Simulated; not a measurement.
C4H5NOSe: results and run times by method

C4H5NOSe (SMILES Nc1cc(O)c[se]1) has 12 atoms, and is taken here as neutral and with spin multiplicity 1. A run at the CCSD(T)/def2-SVP level (141 basis functions) needed 1.7 min, on 2 threads of an Intel Xeon at 2.5 GHz (Skylake/Cascade Lake).

Neighbour distances include: C–Se 1.89 to 1.90 Å, C–O 1.36 Å, C–N 1.38 Å, C–C 1.37 to 1.44 Å. Single points, computed with an electronic-structure code. Hardware for each run: 2 threads of an Intel Xeon at 2.5 GHz (Skylake/Cascade Lake).

Method   Basis                       Energy (hartree)  Correlation energy (hartree)  Wall time  Notes
MP2      def2-TZVPP (304 functions)  −2684.96390       −1.35366                      41 s       15 frozen orbitals
CCSD(T)  def2-SVP (141 functions)    −2684.16385       −1.18148                      1.7 min    15 frozen orbitals

No cost ratio is given, since the runs differ in settings.

Another geometry was used too. Neighbour distances include: C–Se 1.87 to 1.88 Å, C–O 1.36 Å, C–N 1.38 Å, C–C 1.36 to 1.43 Å. Single point, computed with an electronic-structure code. Settings: def2-SVP (141 functions); no search from other starts. r²SCAN-D4 took 6.0 s on 2 threads of an Intel Xeon at 2.5 GHz (Skylake/Cascade Lake). Result: energy −2686.27222 hartree, HOMO–LUMO gap 3.87 eV.

The CCSD(T)/def2-SVP run was launched with:
    dft run input.yaml --threads 2 --pin off --max-ram 5220MiB --events-out events.jsonl --progress --plain --runs-dir runs

Each time is the wall time of a single run on a shared host, where other jobs can slow it. The program was a development build of December 2026, and later builds may differ in speed. Unless noted, its times include a search for a lower state from other starts. The results hold for the settings shown, and need not be converged.
